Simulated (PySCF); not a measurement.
# C6H11O2 at 3 levels of theory: results, times and hardware

C6H11O2 (SMILES CCCCC=C([O-])O) has 19 atoms, and is taken here with a charge of −1 and with spin multiplicity 1. A run at the ωB97X-D3(BJ)/ma-def2-SVP level (199 basis functions) took 16 s in PySCF, on 1 thread of an Arm Neoverse V1. Every run below took under five minutes.

Neighbour distances: C–O 1.26 to 1.41 Å, C–C 1.38 to 1.54 Å, O–H 0.96 Å, C–H 1.09 to 1.11 Å. Single points, run with PySCF 2.14.0 (with in-house routines). Settings: density fitting. Hardware for each run: 1 thread of an Arm Neoverse V1.
- PBE-D3(BJ) (def2-SVPD, 254 functions; continuum solvent, N,N-dimethylformamide): 17 s; energy −385.11793 hartree, HOMO–LUMO gap 3.58 eV
- M06-L (aug-cc-pVDZ, 283 functions; continuum solvent, benzonitrile): 60 s; energy −385.82255 hartree, HOMO–LUMO gap 3.33 eV
- ωB97X-D3(BJ) (ma-def2-SVP, 199 functions): 16 s; energy −385.63461 hartree, HOMO–LUMO gap 7.20 eV

No ratio to PBE-D3(BJ)/def2-SVPD is drawn for M06-L/aug-cc-pVDZ or ωB97X-D3(BJ)/ma-def2-SVP, since the runs differ in settings.

Each time is the wall time of a single run on a shared host, where other jobs can slow it. The results hold for the settings shown, and need not be converged.
